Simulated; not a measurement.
C2H8B2Ca at 2 levels of theory: results, times and hardware

C2H8B2Ca has 13 atoms, and is taken here as neutral and with spin multiplicity 1. A run at the r²SCAN-D4/def2-SVP level (120 basis functions) needed 2.8 s, on 2 threads of an Arm Neoverse V2. Every run below took under ten seconds.

Neighbour distances include: Ca–C 2.37 to 2.82 Å, Ca–B 2.38 to 2.78 Å, B–C 1.46 to 1.66 Å, Ca–H 1.77 to 2.44 Å. Single points, computed with an electronic-structure code. Hardware for each run: 2 threads of an Arm Neoverse V2.

Method     Basis                     Energy (hartree)  Wall time  Notes
r²SCAN-D4  def2-SVP (120 functions)  −807.94568        2.8 s      no search from other starts
HF         STO-3G (41 functions)     −798.05179        0.18 s

No ratio is drawn from the two times, since the runs differ in settings.

The r²SCAN-D4/def2-SVP run was launched with:
    dft run input.yaml --threads 2 --pin off --max-ram 4350MiB --events-out events.jsonl --progress --plain --runs-dir runs

Each time is the wall time of a single run on a shared host, where other jobs can slow it. The times of the program are those of a development build of December 2026. Unless noted, its times include a search for a lower state from other starts. The results hold for the settings shown, and need not be converged.
